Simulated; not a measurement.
# The cost of calculations on LaZr30O64

The system is a supercell of composition LaZr30O64 with a charge of −4 per cell. A run at the HSE06 level (95 atoms, 1×1×1 k mesh) finished in 5.1 min, on 8 threads of an Intel Xeon Platinum 8488C (Sapphire Rapids). Every run below took under ten minutes.

Cell: 95 atoms, edges of 10.241, 10.241 and 10.568 Å, angles of 90°, 11.67 Å³ per atom. Single points with forces, run with an electronic-structure code. Settings: spin-polarised; total moment held. Each run used 8 threads of an Intel Xeon Platinum 8488C (Sapphire Rapids).

| Method | Basis | k mesh | Gap (eV) | Largest force (eV/Å) | Net moment (μB) | Wall time |
| --- | --- | --- | --- | --- | --- | --- |
| PBE | PAW (an earlier set), 420 eV | 1×1×1 shifted | 0.81 | 0.097 | 1.00 | 30 s |
| r²SCAN | PAW (an earlier set), 500 eV | 1×1×1 | 1.31 | 0.268 | 1.00 | 26 s |
| HSE06 | PAW (an earlier set), 420 eV | 1×1×1 | 2.56 | 0.584 | 1.00 | 5.1 min |

No ratio to PBE is drawn for r²SCAN or HSE06, since the runs differ in settings.

The HSE06 run was launched with `dft run input.yaml --threads 8 --pin off --max-ram 19783MiB --backend cpu --events-out ev --progress --plain --runs-dir out`.

Times are wall-clock times, each measured once on a shared host, where other jobs can slow it. The times of the program are those of a development build of December 2026. With spin, its times can include a search for a lower state. Gaps lie between the cell's highest filled and lowest empty level on the k mesh. The results hold for the settings shown, and need not be converged.
